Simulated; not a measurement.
# How long does CCSD(T) take for C3H4Al?

C3H4Al (SMILES [CH+]1[CH]2[CH2][Al]12) has 8 atoms, and is taken here with a charge of +1 and with spin multiplicity 1. A run at the CCSD(T)/def2-TZVP level (154 basis functions) needed 25 s, on 2 threads of an Intel Xeon at 2.5 GHz (Skylake/Cascade Lake). Every run below took under a minute.

Neighbour distances: Al–C 1.98 to 2.21 Å, C–C 1.33 to 1.48 Å, C–H 1.08 to 1.09 Å. Single points, run with an electronic-structure code. Hardware for each run: 2 threads of an Intel Xeon at 2.5 GHz (Skylake/Cascade Lake).

| Method | Basis | Energy (hartree) | Wall time | Notes |
| --- | --- | --- | --- | --- |
| r²SCAN-D4 | def2-SVP (80 functions) | −358.54532 | 2.2 s | no search from other starts |
| HF | STO-3G (28 functions) | −353.29004 | 0.28 s |  |

No cost ratio is given, since the runs differ in settings.

Another geometry was used too. Neighbour distances: Al–C 1.92 to 2.15 Å, C–C 1.36 to 1.52 Å, C–H 1.10 to 1.12 Å. Single point, computed with an electronic-structure code. Settings: def2-TZVP (154 functions). CCSD(T) (8 frozen orbitals) took 25 s on 2 threads of an Intel Xeon at 2.5 GHz (Skylake/Cascade Lake). Result: energy −358.15012 hartree, correlation energy −0.58737 hartree.

The CCSD(T)/def2-TZVP run was launched with `dft run input.yaml --threads 2 --pin off --max-ram 4350MiB --events-out events.jsonl --progress --plain --runs-dir runs`.

Each time is the wall time of a single run on a host shared with other jobs, which makes it rough. The times of the program are those of a development build of December 2026. Unless noted, its times include a search for a lower state from other starts. The results hold for the settings shown, and need not be converged.
